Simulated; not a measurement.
# InBSiH6O: results and run times by method

InBSiH6O has 10 atoms, and is taken here as neutral and with spin multiplicity 1. A run at the r²SCAN-D4/def2-SVP level (102 basis functions) took 1.4 s, on 2 threads of an Intel Xeon Platinum 8488C (Sapphire Rapids). Every run below took under ten seconds.

Neighbour distances: Si–O 1.66 Å, B–O 1.33 Å, Si–H 1.45 to 1.47 Å, B–H 1.17 to 1.18 Å. No bond of normal length joins BSiH5O, In and H, which come within 2.19 Å. Single points, computed with an electronic-structure code. Each one ran with 2 threads of an Intel Xeon Platinum 8488C (Sapphire Rapids).

| Method | Basis | Energy (hartree) | HOMO–LUMO gap (eV) | Wall time | Notes |
| --- | --- | --- | --- | --- | --- |
| r²SCAN-D4 | def2-SVP (102 functions) | −583.13748 | 2.53 | 1.4 s | no search from other starts; core potential |
| HF | STO-3G (52 functions) | −6070.13511 | – | 0.42 s |  |

No ratio is drawn from the two times, since the runs differ in settings.

The r²SCAN-D4/def2-SVP run was launched with `dft run input.yaml --threads 2 --pin off --max-ram 4350MiB --events-out events.jsonl --progress --plain --runs-dir runs`.

Each time is the wall time of a single run on a shared host, where other jobs can slow it. The times of the program are those of a development build of December 2026. Unless noted, its times include a search for a lower state from other starts. Results belong to these settings; their convergence is not shown here.
